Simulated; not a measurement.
# C2H4BNO: results and run times by method

C2H4BNO (SMILES B1C=NCO1) has 9 atoms, and is taken here as neutral and with spin multiplicity 1. A run at the CCSD(T)/def2-TZVPP level (211 basis functions) finished in 1.8 min, on 2 threads of an Arm Neoverse V1. Every run below took under five minutes.

Neighbour distances include: C–O 1.42 Å, B–O 1.35 Å, C–N 1.28 to 1.43 Å, B–C 1.57 Å. Single points, computed with an electronic-structure code. Hardware for each run: 2 threads of an Arm Neoverse V1.

| Method | Basis | Energy (hartree) | Correlation energy (hartree) | HOMO–LUMO gap (eV) | Dipole (D) | Wall time | Notes |
| --- | --- | --- | --- | --- | --- | --- | --- |
| BLYP-D4 | def2-TZVPP (211 functions) | −233.49758 | – | 3.75 | – | 2.7 s |  |
| revPBE-D4 | def2-TZVPP (211 functions) | −233.50659 | – | 3.75 | – | 2.3 s |  |
| B97M-V | def2-TZVPP (211 functions) | −233.53504 | – | 4.41 | – | 11 s |  |
| r²SCAN-D4 | def2-TZVPP (211 functions) | −233.42435 | – | 4.20 | 0.15 | 6.0 s | also forces |
| BHLYP-D4 | def2-TZVPP (211 functions) | −233.43183 | – | 8.78 | – | 3.3 s |  |
| HSE06-D4 | def2-TZVPP (211 functions) | −233.27336 | – | 5.44 | – | 3.3 s |  |
| PBE0-D4 | def2-TZVPP (211 functions) | −233.28586 | – | 6.23 | – | 3.0 s |  |
| B2PLYP | def2-TZVPP (211 functions) | −233.37042 | – | – | – | 6.5 s | 5 frozen orbitals |
| MP2 | def2-QZVPP (405 functions) | −233.08783 | −0.90226 | – | – | 28 s | 5 frozen orbitals |
| RPA@PBE | def2-TZVPP (211 functions) | −233.46569 | −1.34551 | – | – | 6.5 s | 5 frozen orbitals |
| CCSD(T) | def2-TZVPP (211 functions) | −233.08151 | −0.90655 | – | – | 1.8 min | 5 frozen orbitals |

On like hardware and at like settings, B2PLYP/def2-TZVPP took about 2.4 times as long as BLYP-D4/def2-TZVPP, RPA@PBE/def2-TZVPP about 2.4 times and CCSD(T)/def2-TZVPP about 40 times. No ratio to BLYP-D4/def2-TZVPP is drawn for r²SCAN-D4/def2-TZVPP or MP2/def2-QZVPP, since the runs differ in settings.

The CCSD(T)/def2-TZVPP run was launched with `dft run in.yaml --threads 2 --pin off --events-out ev --progress --plain --max-ram 4352MiB`.

Times are wall-clock times, each measured once on a shared host, where other jobs can slow it. The program was a development build of December 2026, and later builds may differ in speed. Unless noted, its times include a search for a lower state from other starts. Results belong to these settings; their convergence is not shown here.
